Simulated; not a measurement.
# The cost of calculations on SnSiPH3

SnSiPH3 (SMILES P=[Si]=[SnH2]) has 6 atoms, and is taken here as neutral and with spin multiplicity 1. A run at the r²SCAN-D4/def2-SVP level (77 basis functions) needed 3.6 s, on 1 thread of an Intel Xeon Platinum 8259CL (Cascade Lake).

Neighbour distances: Sn–Si 2.60 Å, Si–P 2.10 Å, Sn–H 1.88 Å, P–H 1.40 Å. Single points, run with an electronic-structure code. Each run used 1 thread of an Intel Xeon Platinum 8259CL (Cascade Lake).
- r²SCAN-D4 (def2-SVP, 77 functions; no search from other starts; core potential): 3.6 s; energy −846.69398 hartree, HOMO–LUMO gap 2.23 eV
- HF (STO-3G, 48 functions): 1.4 s; energy −6587.36899 hartree

No ratio is drawn from the two times, since the runs differ in settings.

The r²SCAN-D4/def2-SVP run was launched with `dft run input.yaml --threads 1 --pin off --max-ram 2610MiB --events-out events.jsonl --progress --plain --runs-dir runs`.

Each time is the wall time of a single run on a shared host, where other jobs can slow it. The times of the program are those of a development build of December 2026. Unless noted, its times include a search for a lower state from other starts. Results belong to these settings; their convergence is not shown here.
